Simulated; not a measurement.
# What PBE and CCSD(T) cost for CH6NO

CH6NO (SMILES [NH3+]CO) has 9 atoms, and is taken here with a charge of +1 and with spin multiplicity 1. A run at the CCSD(T)/def2-TZVPP level (177 basis functions) finished in 30 s, on 2 threads of an Arm Neoverse V1.

Neighbour distances include: C–O 1.37 Å, C–N 1.50 Å, O–H 0.96 Å, N–H 1.02 Å. Single points, computed with an electronic-structure code. Settings: def2-TZVPP (177 functions). Hardware for each run: 2 threads of an Arm Neoverse V1.

| Method | Energy (hartree) | Correlation energy (hartree) | HOMO–LUMO gap (eV) | Wall time | Notes |
| --- | --- | --- | --- | --- | --- |
| PBE-D4 | −171.30377 | – | – | 1.4 s |  |
| r²SCAN-D4 | −171.41112 | – | – | 2.7 s |  |
| B3LYP-D4 | −171.51501 | – | – | 2.1 s |  |
| PBE0-D4 | −171.31607 | – | 8.97 | 1.9 s |  |
| ωB97M-V | −171.43009 | – | – | 6.0 s |  |
| CCSD(T) | −171.18570 | −0.67392 | – | 30 s | 3 frozen orbitals |

At the same numerical settings on the same kind of machine, r²SCAN-D4 took about 2.0 times as long as PBE-D4, ωB97M-V about 4.5 times and CCSD(T) about 22 times.

Neighbour distances at the start include: C–O 1.38 Å, C–N 1.51 Å, O–H 0.98 Å, N–H 1.04 Å. Geometry optimisations, computed with an electronic-structure code. Settings: def2-TZVP (129 functions).

| Method | Energy (hartree) | Correlation energy (hartree) | Wall time | Hardware |
| --- | --- | --- | --- | --- |
| PBE0-D4 | −171.31169 | – | 16 s | 1 thread, Arm Neoverse V2 |
| MP2 | −171.11722 | −0.61070 | 60 s | 1 thread, Arm Neoverse N1 |

No ratio is drawn from the two times, since the runs differ in hardware.

The CCSD(T)/def2-TZVPP run was launched with `dft run in.yaml --threads 2 --pin off --events-out ev --progress --plain --max-ram 4352MiB`.

Times are wall-clock times, each measured once on a host shared with other jobs, which makes it rough. The times of the program are those of a development build of December 2026. Unless noted, its times include a search for a lower state from other starts. The results hold for the settings shown, and need not be converged.
